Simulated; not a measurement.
The cost of calculations on CH7BGeS

CH7BGeS (SMILES CB[S][GeH3]) has 11 atoms, and is taken here as neutral and with spin multiplicity 1. A run at the CCSD(T)/def2-TZVPP level (250 basis functions) finished in 82 s, on 4 threads of an Intel Xeon Platinum 8488C (Sapphire Rapids). Every run below took under five minutes.

Neighbour distances include: Ge–S 2.23 Å, B–S 1.79 Å, B–C 1.56 Å, Ge–H 1.53 Å. Single points, computed with an electronic-structure code. Each run used 4 threads of an Intel Xeon Platinum 8488C (Sapphire Rapids).

Method     Basis                       Energy (hartree)  Correlation energy (hartree)  HOMO–LUMO gap (eV)  Dipole (D)  Wall time  Notes
PBE-D4     def2-TZVPP (250 functions)  −2541.84994       –                             4.84                0.68        1.8 s      also forces
r²SCAN-D4  def2-TZVPP (250 functions)  −2542.36207       –                             5.40                0.76        2.9 s      also forces
PBE0-D4    def2-TZVPP (250 functions)  −2541.95682       –                             6.90                –           2.2 s
ωB97M-V    def2-TZVPP (250 functions)  −2542.24968       –                             10.98               0.80        7.5 s      also forces
ωB97X-V    def2-TZVPP (250 functions)  −2542.17399       –                             11.34               –           5.5 s
B2PLYP     def2-TZVPP (250 functions)  −2541.87341       –                             –                   –           3.8 s      16 frozen orbitals
MP2        def2-QZVPP (483 functions)  −2540.68033       −1.01557                      –                   –           17 s       16 frozen orbitals
CCSD(T)    def2-TZVPP (250 functions)  −2540.40825       −0.79976                      –                   –           82 s       16 frozen orbitals

With matching settings and hardware, r²SCAN-D4/def2-TZVPP took about 1.7 times as long as PBE-D4/def2-TZVPP, and ωB97M-V/def2-TZVPP about 4.3 times. No ratio to PBE-D4/def2-TZVPP is drawn for the other higher levels, since the runs differ in settings.

The CCSD(T)/def2-TZVPP run was launched with:
    dft run in.yaml --threads 4 --pin off --events-out ev --progress --plain --max-ram 10444MiB

Each time is the wall time of a single run on a host shared with other jobs, which makes it rough. The program was a development build of December 2026, and later builds may differ in speed. Unless noted, its times include a search for a lower state from other starts. Results belong to these settings; their convergence is not shown here.
